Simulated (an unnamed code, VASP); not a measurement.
What HSE06 cost for Sn17S31

The system is a slab of composition Sn17S31. A run at the HSE06 level (48 atoms, 1×1×1 k mesh) needed 11 min in the unnamed code, on 7 threads of an Arm Neoverse V2.

Cell: 48 atoms, edges of 14.582, 14.582 and 18.000 Å, angles of 90°, 90° and 120°. Single point with forces, populations and analysis of states, computed with the unnamed code. Settings: plane waves to 420 eV with PAW; a 1×1×1 k mesh; no spin polarisation. HSE06 took 11 min on 7 threads of an Arm Neoverse V2. Result: gap 0.98 eV, largest force 0.301 eV/Å.

The cell is the same as above. Single point with forces, stress and fields on a grid, computed with VASP 6.6.1. Settings: plane waves to 400 eV with PAW (S, Sn_d); a 1×1×1 k mesh; no spin polarisation; PBEsol. Result: largest force 0.021 eV/Å.

Times are wall-clock times, each measured once on a host shared with other jobs, which makes it rough. The times of the unnamed code are those of a development build of December 2026. Gaps lie between the cell's highest filled and lowest empty level on the k mesh. Results belong to these settings; their convergence is not shown here.
